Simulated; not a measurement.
# What PBEsol and HSE06 cost for Ga46SnN48

The system is a supercell of composition Ga46SnN48 with a charge of +1 per cell. A run at the HSE06 level (95 atoms, 1×1×1 shifted k mesh) finished in 2.0 min, on one NVIDIA GB300 GPU and 8 threads of an Arm Neoverse V2.

Cell: 95 atoms, edges of 9.548, 11.025 and 10.371 Å, angles of 90°, 11.49 Å³ per atom. Single point with forces, populations and analysis of states, computed with an electronic-structure code. Settings: plane waves to 420 eV with PAW; a 1×1×1 shifted k mesh; spin-polarised; symmetry off. HSE06 took 2.0 min on one NVIDIA GB300 GPU and 8 threads of an Arm Neoverse V2. Result: gap 1.37 eV, largest force 0.722 eV/Å, net moment 3.00 μB.

The forces show that the atoms are well away from equilibrium.

Starting cell: 95 atoms, edges of 9.548, 11.025 and 10.371 Å, angles of 90°, 11.49 Å³ per atom. Its atoms' positions may differ from those above. Relaxation of the atoms, run with an electronic-structure code. Further output: populations. Settings: plane waves to 420 eV with PAW; a 1×1×1 shifted k mesh; spin-polarised; symmetry off. PBEsol took 14 s on one NVIDIA GB300 GPU and 8 threads of an Arm Neoverse V2. Result: gap 0.31 eV, net moment 3.00 μB.

The HSE06 run was launched with `dft run in.yaml --threads 8 --pin off --max-ram 118750MiB --runs-dir r --events-out ev --progress --plain --backend cuda --devices 0,`.

Times are wall-clock times, each measured once on a host shared with other jobs, which makes it rough. Other jobs may have used the GPU too. The times of the program are those of a development build of December 2026. With spin, its times can include a search for a lower state. Gaps lie between the cell's highest filled and lowest empty level on the k mesh. The results hold for the settings shown, and need not be converged.
